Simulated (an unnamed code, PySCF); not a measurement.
# What PBE and CCSD(T) cost for C2H6BFO

C2H6BFO (SMILES BOC(C)F) has 11 atoms, and is taken here as neutral and with spin multiplicity 1. A run at the CCSD(T)/def2-TZVPP level (239 basis functions) needed 92 s in the unnamed code, on 4 threads of an Arm Neoverse V2.

Neighbour distances include: C–F 1.37 Å, C–O 1.40 Å, B–O 1.35 Å, C–C 1.50 Å. Single points, run with the unnamed code. Each run used 4 threads of an Arm Neoverse V2.

| Method | Basis | Energy (hartree) | Correlation energy (hartree) | HOMO–LUMO gap (eV) | Dipole (D) | Wall time | Notes |
| --- | --- | --- | --- | --- | --- | --- | --- |
| PBE-D4 | def2-TZVPP (239 functions) | −279.56090 | – | 5.74 | 1.88 | 1.6 s | also forces |
| r²SCAN-D4 | def2-TZVPP (239 functions) | −279.74183 | – | 6.48 | 1.92 | 3.0 s | also forces |
| B3LYP-D4 | def2-TZVPP (239 functions) | −279.90968 | – | 7.82 | 1.95 | 2.6 s | also forces |
| PBE0-D4 | def2-TZVPP (239 functions) | −279.58057 | – | 8.27 | – | 1.6 s |  |
| ωB97X-V | def2-TZVPP (239 functions) | −279.80171 | – | 12.95 | – | 4.7 s |  |
| B2PLYP | def2-TZVPP (239 functions) | −279.68529 | – | – | – | 3.1 s | 5 frozen orbitals |
| MP2 | def2-QZVPP (465 functions) | −279.38263 | −0.99945 | – | – | 13 s | 5 frozen orbitals |
| CCSD(T) | def2-TZVPP (239 functions) | −279.36697 | −0.99683 | – | – | 92 s | 5 frozen orbitals |

At the same numerical settings on the same kind of machine, r²SCAN-D4/def2-TZVPP took about 2.0 times as long as PBE-D4/def2-TZVPP, and B3LYP-D4/def2-TZVPP about 1.7 times. No ratio to PBE-D4/def2-TZVPP is drawn for the other higher levels, since the runs differ in settings.

Another geometry was used too. Neighbour distances include: C–F 1.36 Å, C–O 1.40 Å, B–O 1.35 Å, C–C 1.50 Å. NMR calculations, computed with PySCF 2.14.0 (with in-house routines). Settings: pcSseg-2 (264 functions); density fitting. Hardware for each run: 1 thread of an Arm Neoverse N1.

| Method | Mean C shielding (ppm) | Mean H shielding (ppm) | HOMO–LUMO gap (eV) |
| --- | --- | --- | --- |
| PBE | 105.8 | 27.66 | 5.67 |
| B3LYP | 106.9 | 27.95 | 7.73 |

The CCSD(T)/def2-TZVPP run was launched with `dft run in.yaml --threads 4 --pin off --events-out ev --progress --plain --max-ram 10444MiB`.

Times are wall-clock times, each measured once on a shared host, where other jobs can slow it. The times of the unnamed code are those of a development build of December 2026. Unless noted, its times include a search for a lower state from other starts. Results belong to these settings; their convergence is not shown here.
